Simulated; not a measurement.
# The cost of calculations on Ta3S8

Ta3S8 has 11 atoms, and is taken here as neutral and with spin multiplicity 2. A run at the RPA@PBE/def2-SVP level (240 basis functions) finished in 38 s, on 4 threads of an Arm Neoverse V2, building on an earlier run.

Neighbour distances: Ta–Ta 3.11 to 3.62 Å, Ta–S 2.17 to 2.63 Å. Single points, run with an electronic-structure code. Settings: def2-SVP (240 functions); unrestricted; no search from other starts; core potential; started from an earlier run. Each one ran with 4 threads of an Arm Neoverse V2.

| Method | Energy (hartree) | Correlation energy (hartree) | Dipole (D) | Wall time | Notes |
| --- | --- | --- | --- | --- | --- |
| BLYP-D4 | −3356.16753 | – | – | 18 s |  |
| PBE-D4 | −3354.96197 | – | 0.31 | 20 s | also forces |
| B97M-V | −3355.37129 | – | – | 78 s |  |
| r²SCAN-D4 | −3356.08234 | – | – | 51 s |  |
| PBE0-D4 | −3355.03500 | – | – | 30 s |  |
| MP2 | −3350.86555 | −2.02258 | – | 34 s | 40 frozen orbitals |
| RPA@PBE | −3351.58422 | −2.91411 | – | 38 s | 40 frozen orbitals |

No ratio to PBE-D4 is drawn for the higher levels, since the runs differ in settings.

The RPA@PBE run was launched with `dft run in.yaml --threads 4 --pin off --events-out ev --progress --plain --max-ram 6963MiB`.

Each time is the wall time of a single run on a host shared with other jobs, which makes it rough. The times of the program are those of a development build of December 2026. The results hold for the settings shown, and need not be converged.
